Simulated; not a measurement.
# The cost of calculations on C4H5AlN2

C4H5AlN2 (SMILES [CH3][Al]([C]#N)[CH2]C#N) has 12 atoms, and is taken here as neutral and with spin multiplicity 3, which need not be its ground state. A run at the PBE0/def2-SVPD level (184 basis functions) took 24 s, on 2 threads of an Intel Xeon Platinum 8375C (Ice Lake). Every run below took under a minute.

Neighbour distances: Al–C 1.93 to 1.98 Å, C–N 1.17 Å, C–C 1.44 Å, C–H 1.10 to 1.11 Å. Single point, run with an electronic-structure code. Settings: def2-SVPD (184 functions); unrestricted. PBE0 took 24 s on 2 threads of an Intel Xeon Platinum 8375C (Ice Lake). Result: energy −506.49084 hartree.

Another geometry was used too. Neighbour distances: Al–C 1.97 to 2.02 Å, C–N 1.15 Å, C–C 1.43 Å, C–H 1.10 Å. Single point, computed with an electronic-structure code. Settings: def2-SVP (127 functions); unrestricted; no search from other starts. r²SCAN-D4 took 5.1 s on 2 threads of an Intel Xeon Platinum 8375C (Ice Lake). Result: energy −506.73483 hartree.

The PBE0/def2-SVPD run was launched with `dft run input.yaml --threads 2 --pin off --max-ram 5220MiB --events-out events.jsonl --progress --plain --runs-dir runs`.

Each time is the wall time of a single run on a host shared with other jobs, which makes it rough. The program was a development build of December 2026, and later builds may differ in speed. Unless noted, its times include a search for a lower state from other starts. Results belong to these settings; their convergence is not shown here.
